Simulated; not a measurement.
# The cost of calculations on C3H6Al

C3H6Al (SMILES C[C+]=[CH][AlH2]) has 10 atoms, and is taken here with a charge of +1 and with spin multiplicity 1. A geometry optimisation at the PBE0-D4/def2-TZVP level (166 basis functions) finished in 2.8 min, on 2 threads of an Intel Xeon Platinum 8259CL (Cascade Lake).

Neighbour distances: Al–C 2.14 Å, C–C 1.24 to 1.41 Å, Al–H 1.53 Å, C–H 1.08 to 1.11 Å. Single points, computed with an electronic-structure code. Hardware for each run: 1 thread of an Arm Neoverse V1.

| Method | Basis | Energy (hartree) | Wall time | Notes |
| --- | --- | --- | --- | --- |
| r²SCAN-D4 | def2-SVP (90 functions) | −359.74470 | 2.6 s | no search from other starts |
| HF | STO-3G (30 functions) | −354.47051 | 0.18 s |  |

No cost ratio is given, since the runs differ in settings.

Neighbour distances at the start: Al–C 2.13 Å, C–C 1.25 to 1.44 Å, Al–H 1.57 to 1.58 Å, C–H 1.10 to 1.11 Å. Geometry optimisation, run with an electronic-structure code. Settings: def2-TZVP (166 functions). PBE0-D4 took 2.8 min on 2 threads of an Intel Xeon Platinum 8259CL (Cascade Lake). Result: energy −359.80893 hartree.

The PBE0-D4/def2-TZVP run was launched with `dft run in.yaml --threads 2 --pin off --events-out ev --progress --plain --max-ram 4352MiB`.

Each time is the wall time of a single run on a host shared with other jobs, which makes it rough. The times of the program are those of a development build of December 2026. Unless noted, its times include a search for a lower state from other starts. The results hold for the settings shown, and need not be converged.
